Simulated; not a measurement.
# What PBEsol and HSE06 cost for Mg32Se31

The system is a supercell of composition Mg32Se31. A run at the HSE06 level (63 atoms, 1×1×1 shifted k mesh) took 26 s, on one NVIDIA GB200 GPU and 8 threads of an Arm Neoverse V2. Every run below took under a minute.

Cell: 63 atoms, edges of 10.899 Å, angles of 90°, 20.55 Å³ per atom. Single point with forces, populations and analysis of states, run with an electronic-structure code. Settings: plane waves to 420 eV with PAW; a 1×1×1 shifted k mesh; no spin polarisation; symmetry off. HSE06 took 26 s on one NVIDIA GB200 GPU and 8 threads of an Arm Neoverse V2. Result: gap 1.87 eV, largest force 0.020 eV/Å.

Another structure of this composition, at the start: 63 atoms, edges of 11.874 Å, angles of 90°, 26.57 Å³ per atom. Relaxation of the atoms, run with an electronic-structure code. Further output: populations. Settings: plane waves to 420 eV with PAW; a 1×1×1 shifted k mesh; spin-polarised; symmetry off. PBEsol took 5.6 s on one NVIDIA GB200 GPU and 8 threads of an Arm Neoverse V2. Result: gap 2.13 eV.

The HSE06 run was launched with `dft run in.yaml --threads 8 --pin off --max-ram 118750MiB --runs-dir r --events-out ev --progress --plain --backend cuda --devices 0, --max-vram 170GiB`.

Each time is the wall time of a single run on a host shared with other jobs, which makes it rough. Other jobs may have used the GPU too. The times of the program are those of a development build of December 2026. With spin, its times can include a search for a lower state. Gaps lie between the cell's highest filled and lowest empty level on the k mesh. Some runs may not have reached the lowest state. The results hold for the settings shown, and need not be converged.
